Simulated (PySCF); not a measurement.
# Timings for C5H5BCl2: HF and B3LYP

C5H5BCl2 (SMILES ClB(Cl)C1C=CC=C1) has 13 atoms, and is taken here as neutral and with spin multiplicity 1. A run at the B3LYP/pcSseg-1 level (175 basis functions) took 9.7 s in PySCF, on 1 thread of an Arm Neoverse V1.

Neighbour distances: B–Cl 1.75 to 1.76 Å, C–C 1.36 to 1.50 Å, B–C 1.58 Å, C–H 1.09 to 1.10 Å. Single points, computed with PySCF 2.14.0 (with in-house routines). Settings: pcSseg-1 (175 functions); density fitting. Hardware for each run: 1 thread of an Arm Neoverse V1.
- HF: 4.0 s; energy −1135.88733 hartree, HOMO–LUMO gap 10.92 eV, dipole 1.79 D
- B3LYP: 9.7 s; energy −1138.81579 hartree, HOMO–LUMO gap 4.84 eV, dipole 1.50 D

With matching settings and hardware, B3LYP took about 2.5 times as long as HF.

Each time is the wall time of a single run on a host shared with other jobs, which makes it rough. Results belong to these settings; their convergence is not shown here.
